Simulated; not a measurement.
# Al2Te4: results and run times by method

Al2Te4 has 6 atoms, and is taken here with a charge of −1 and with spin multiplicity 2. A run at the RPA@PBE/def2-SVPD level (188 basis functions) finished in 40 s, on 4 threads of an Intel Xeon at 2.5 GHz, building on an earlier run. Every run below took under five minutes.

Neighbour distances: Al–Te 2.48 to 2.59 Å. Single points, run with an electronic-structure code. Settings: unrestricted. Hardware for each run: 4 threads of an Intel Xeon at 2.5 GHz.

| Method | Basis | Energy (hartree) | Correlation energy (hartree) | Wall time | Notes |
| --- | --- | --- | --- | --- | --- |
| PBE-D4 | def2-SVP (140 functions) | −1556.85038 | – | 83 s | core potential; started from an earlier run |
| r²SCAN-D4 | def2-SVP (140 functions) | −1557.51283 | – | 24 s | no search from other starts; core potential; started from an earlier run |
| HF | STO-3G (126 functions) | −26666.84265 | – | 32 s | no search from other starts |
| HSE06-D4 | def2-SVP (140 functions) | −1556.94922 | – | 21 s | no search from other starts; core potential; started from an earlier run |
| PBE0-D4 | def2-SVP (140 functions) | −1556.96422 | – | 20 s | no search from other starts; core potential; started from an earlier run |
| MP2 | def2-SVPD (188 functions) | −1552.59508 | −0.58392 | 44 s | 26 frozen orbitals; no search from other starts; core potential; started from an earlier run |
| RPA@PBE | def2-SVPD (188 functions) | −1552.90424 | −0.97718 | 40 s | 26 frozen orbitals; no search from other starts; core potential; started from an earlier run |

No ratio to PBE-D4/def2-SVP is drawn for the higher levels, since the runs differ in settings. The highest filled level lies above zero in at least one run, where the extra charge is then held only by the finite basis.

The RPA@PBE/def2-SVPD run was launched with `dft run in.yaml --threads 4 --pin off --events-out ev --progress --plain --max-ram 4787MiB`.

Each time is the wall time of a single run on a host shared with other jobs, which makes it rough. The program was a development build of December 2026, and later builds may differ in speed. Unless noted, its times include a search for a lower state from other starts. Results belong to these settings; their convergence is not shown here.
